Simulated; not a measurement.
# CH7FSiSn at 2 levels of theory: results, times and hardware

CH7FSiSn (SMILES [CH3][SnH]([F])[SiH3]) has 11 atoms, and is taken here as neutral and with spin multiplicity 3, which need not be its ground state. A run at the BHLYP-D4/def2-mTZVPP level (141 basis functions) took 8.5 s, on 4 threads of an AMD EPYC 7B13 (Zen 3).

Neighbour distances include: Sn–Si 2.57 Å, Sn–F 1.94 Å, Sn–C 2.13 Å, Sn–H 1.71 Å. Single points, run with an electronic-structure code. Settings: def2-mTZVPP (141 functions); unrestricted; core potential. Each run used 4 threads of an AMD EPYC 7B13 (Zen 3).

| Method | Energy (hartree) | Wall time |
| --- | --- | --- |
| PBE-D3(BJ)-ATM | −645.53809 | 4.8 s |
| BHLYP-D4 | −645.69998 | 8.5 s |

No cost ratio is given, since the runs differ in settings.

The BHLYP-D4 run was launched with `dft run in.yaml --threads 4 --pin off --events-out ev --progress --plain --max-ram 10444MiB`.

Each time is the wall time of a single run on a host shared with other jobs, which makes it rough. The program was a development build of December 2026, and later builds may differ in speed. Unless noted, its times include a search for a lower state from other starts. The results hold for the settings shown, and need not be converged.
